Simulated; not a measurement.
How long does HSE06 take for MgAl2S4?

The system is a crystal of composition MgAl2S4. A run at the HSE06 level (7 atoms, 4×4×4 k mesh) finished in 1.9 min, on 4 threads of an Arm Neoverse V1. Every run below took under five minutes.

Cell: 7 atoms, space group R-3m, edges of 12.397 Å, angles of 17.1°, 20.52 Å³ per atom. Single points with forces, stress and bands on a path, run with an electronic-structure code. Settings: no spin polarisation. Hardware for each run: 4 threads of an Arm Neoverse V1.

Method  Basis        k mesh  Gap (eV)  Pressure (GPa)  Largest force (eV/Å)  Wall time  Notes
PBE     PAW, 420 eV  8×8×8   2.04      2.1             0.143                 5.8 s
r²SCAN  PAW, 500 eV  8×8×8   2.49      0.6             0.036                 10 s
HSE06   PAW, 420 eV  4×4×4   2.99      0.6             0.084                 1.9 min    also fields on a grid
PBE0    PAW, 420 eV  4×4×4   3.71      0.5             0.089                 1.7 min

No ratio to PBE is drawn for r²SCAN, HSE06 or PBE0, since the runs differ in settings.

Starting cell: 7 atoms, space group R-3m, edges of 12.315 Å, angles of 17.1°, 20.23 Å³ per atom. Relaxation of cell and atoms, run with an electronic-structure code. Settings: plane waves to 500 eV with PAW; an 8×8×8 k mesh; no spin polarisation. r²SCAN+rVV10 took 68 s on 4 threads of an Arm Neoverse V1. Result: relaxed volume 20.52 Å³/atom, gap 2.45 eV.

The HSE06 run was launched with:
    dft run input.yaml --threads 4 --pin off --max-ram 5529MiB --backend cpu --events-out ev --progress --plain --runs-dir out

Each time is the wall time of a single run on a shared host, where other jobs can slow it. The program was a development build of December 2026, and later builds may differ in speed. Gaps are read on the k mesh, which can miss the band edges. The results hold for the settings shown, and need not be converged.
